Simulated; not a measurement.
# SnSi11O24: results and run times by method

The system is a supercell of composition SnSi11O24 with a charge of −1 per cell. A run at the HSE06 level (36 atoms, 1×1×1 shifted k mesh) took 64 s, on 8 threads of an AMD EPYC 7R43 (Zen 3), building on an earlier run. Every run below took under five minutes.

Cell: 36 atoms, edges of 7.454, 7.454 and 10.042 Å, angles of 70.3°, 70.3° and 71.4°, 13.36 Å³ per atom. Single points with forces, run with an electronic-structure code. Settings: a 1×1×1 shifted k mesh; spin-polarised; total moment held. Hardware for each run: 8 threads of an AMD EPYC 7R43 (Zen 3).

| Method | Basis | Gap (eV) | Largest force (eV/Å) | Net moment (μB) | Wall time | Notes |
| --- | --- | --- | --- | --- | --- | --- |
| LDA | PAW (an earlier set), 420 eV | 0.48 | 0.462 | 1.00 | 5.9 s |  |
| PBE | PAW (an earlier set), 550 eV | 0.69 | 0.012 | 1.00 | 8.8 s |  |
| r²SCAN | PAW (an earlier set), 500 eV | 1.20 | 0.447 | 1.00 | 12 s |  |
| HSE06 | PAW (an earlier set), 420 eV | 1.96 | 0.622 | 1.00 | 64 s | started from an earlier run; also populations, field gradients and analysis of states |

No ratio to PBE is drawn for r²SCAN or HSE06, since the runs differ in settings. From LDA to HSE06 the gap goes from 0.48 to 1.96 eV.

The HSE06 run was launched with `dft run input.yaml --threads 8 --pin off --max-ram 19783MiB --backend cpu --events-out ev --progress --plain --runs-dir out`.

Each time is the wall time of a single run on a shared host, where other jobs can slow it. The program was a development build of December 2026, and later builds may differ in speed. With spin, its times can include a search for a lower state. Gaps lie between the cell's highest filled and lowest empty level on the k mesh. The 1×1×1 mesh is coarse, and a denser one would cost more. The results hold for the settings shown, and need not be converged.
